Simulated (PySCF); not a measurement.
# The cost of calculations on C7H8O

C7H8O (SMILES C=C1C=CC=C1OC) has 16 atoms, and is taken here as neutral and with spin multiplicity 1. A run at the B3LYP/def2-SVP level (152 basis functions) needed 11 s in PySCF, on 1 thread of an AMD EPYC 7R43 (Zen 3). Every run below took under a minute.

Neighbour distances: C–O 1.35 to 1.41 Å, C–C 1.33 to 1.48 Å, C–H 1.07 to 1.09 Å. NMR calculation with field gradients, computed with PySCF 2.14.0 (with in-house routines). Settings: pcSseg-1 (176 functions); density fitting; continuum solvent, chloroform. B97-2 took 31 s on 1 thread of an AMD EPYC 7R43 (Zen 3). Result: mean C shielding 64.4 ppm, mean H shielding 26.52 ppm, HOMO–LUMO gap 3.77 eV.

The geometry is the same as above. Single point, computed with PySCF 2.14.0 (with in-house routines). Settings: def2-SVP (152 functions); density fitting; continuum solvent, chloroform. B3LYP took 11 s on 1 thread of an AMD EPYC 7R43 (Zen 3). Result: energy −346.46765 hartree, HOMO–LUMO gap 3.69 eV, dipole 1.24 D.

Each time is the wall time of a single run on a host shared with other jobs, which makes it rough. The results hold for the settings shown, and need not be converged.
